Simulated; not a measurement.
# Rb2P3 at 3 levels of theory: results, times and hardware

The system is a crystal of composition Rb2P3. A run at the PBE0 level (10 atoms, 4×4×4 k mesh) finished in 2.4 min, on 4 threads of an Intel Xeon 6975P-C (Granite Rapids). Every run below took under ten minutes.

Starting cell: 10 atoms, space group Fmmm, edges of 8.760, 8.591 and 6.598 Å, angles of 69°, 66.3° and 44.7°, 31.77 Å³ per atom. Relaxations of cell and atoms, run with an electronic-structure code. Settings: a 6×6×6 k mesh; no spin polarisation.
- PBE (plane waves to 420 eV with PAW): 2.0 min on 1 thread of an Intel Xeon 6975P-C (Granite Rapids); relaxed volume 33.11 Å³/atom, gap 0.75 eV
- r²SCAN (plane waves to 500 eV with PAW): 5.5 min on 1 thread of an Arm Neoverse V2; relaxed volume 32.16 Å³/atom, gap 0.99 eV

No ratio is drawn from the two times, since the runs differ in hardware and settings.

Another cell: 10 atoms, space group Fmmm, edges of 8.806, 8.632 and 6.620 Å, angles of 69.1°, 66.3° and 44.6°, 32.16 Å³ per atom. Single point with forces, stress, DOS, Bader charges, populations and fields on a grid, run with an electronic-structure code. Settings: plane waves to 420 eV with PAW (an earlier set); a 4×4×4 k mesh; no spin polarisation. PBE0 took 2.4 min on 4 threads of an Intel Xeon 6975P-C (Granite Rapids). Result: gap 2.03 eV, pressure −0.2 GPa, largest force 0.172 eV/Å.

The PBE0 run was launched with `dft run input.yaml --threads 4 --pin off --max-ram 10240MiB --backend cpu --events-out ev --progress --plain --runs-dir out`.

Times are wall-clock times, each measured once on a shared host, where other jobs can slow it. The program was a development build of December 2026, and later builds may differ in speed. Gaps are read on the k mesh, which can miss the band edges. Results belong to these settings; their convergence is not shown here.
